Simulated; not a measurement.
What PBE and B2PLYP cost for C2H6Fe

C2H6Fe has 9 atoms, and is taken here as neutral and with spin multiplicity 1. A run at the B2PLYP/def2-TZVP level (143 basis functions) took 6.5 s, on 2 threads of an Arm Neoverse V1, building on an earlier run. Every run below took under a minute.

Neighbour distances: Fe–C 1.91 Å, C–H 1.09 to 1.11 Å. Single points, computed with an electronic-structure code. Settings: no search from other starts. Each run used 2 threads of an Arm Neoverse V1.

Method     Basis                      Energy (hartree)  HOMO–LUMO gap (eV)  Wall time  Notes
PBE-D4     def2-TZVP (143 functions)  −1343.11007       –                   3.0 s      started from an earlier run
B97M-V     def2-TZVP (143 functions)  −1343.16439       0.88                21 s       started from an earlier run
r²SCAN-D4  def2-TZVP (143 functions)  −1343.37378       0.45                9.5 s      started from an earlier run
HF         STO-3G (34 functions)      −1326.91602       11.82               0.30 s
HSE06-D4   def2-TZVP (143 functions)  −1343.09442       2.85                7.0 s      started from an earlier run
LC-ωPBE    def2-TZVP (143 functions)  −1343.19309       8.78                6.5 s      started from an earlier run
PBE0-D4    def2-TZVP (143 functions)  −1343.10633       3.66                6.5 s      started from an earlier run
B2PLYP     def2-TZVP (143 functions)  −1343.14132       –                   6.5 s      7 frozen orbitals; started from an earlier run

No ratio to PBE-D4/def2-TZVP is drawn for the higher levels, because of a start from an earlier run.

The B2PLYP/def2-TZVP run was launched with:
    dft run in.yaml --threads 2 --pin off --events-out ev --progress --plain --max-ram 4352MiB

Each time is the wall time of a single run on a shared host, where other jobs can slow it. The program was a development build of December 2026, and later builds may differ in speed. The results hold for the settings shown, and need not be converged.
